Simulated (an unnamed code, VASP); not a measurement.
# SnClF: results and run times by method

The system is a crystal of composition SnClF. A relaxation of cell and atoms at the r²SCAN+rVV10 level (6 atoms, 6×6×4 k mesh) finished in 24 min in VASP, with 1 MPI rank on an Intel Xeon (Emerald Rapids).

Starting cell: 6 atoms, space group P6_3/mmc, edges of 4.442, 4.442 and 6.274 Å, angles of 90°, 90° and 120°, 17.87 Å³ per atom. Relaxation of cell and atoms, run with VASP 6.6.1. Settings: plane waves to 660 eV with PAW (Cl, F, Sn_d); a 6×6×4 k mesh; no spin polarisation. r²SCAN+rVV10 took 24 min with 1 MPI rank on an Intel Xeon (Emerald Rapids). Result: relaxed volume 18.08 Å³/atom, no gap.

The time of r²SCAN+rVV10 includes a first relaxation with PBE, which took 4.3 min.

Starting cell: 6 atoms, space group P6_3/mmc, edges of 4.105, 4.105 and 9.508 Å, angles of 90°, 90° and 120°, 23.12 Å³ per atom. Relaxation of cell and atoms, computed with the unnamed code. Settings: plane waves to 420 eV with PAW; a 6×6×2 k mesh; no spin polarisation; PBEsol. Result: relaxed volume 17.87 Å³/atom, no gap.

Each step of the r²SCAN+rVV10 run was launched with `mpirun -np 1 vasp_std > vasp.out`.

Times are wall-clock times, each measured once on a shared host, where other jobs can slow it. Results belong to these settings; their convergence is not shown here.
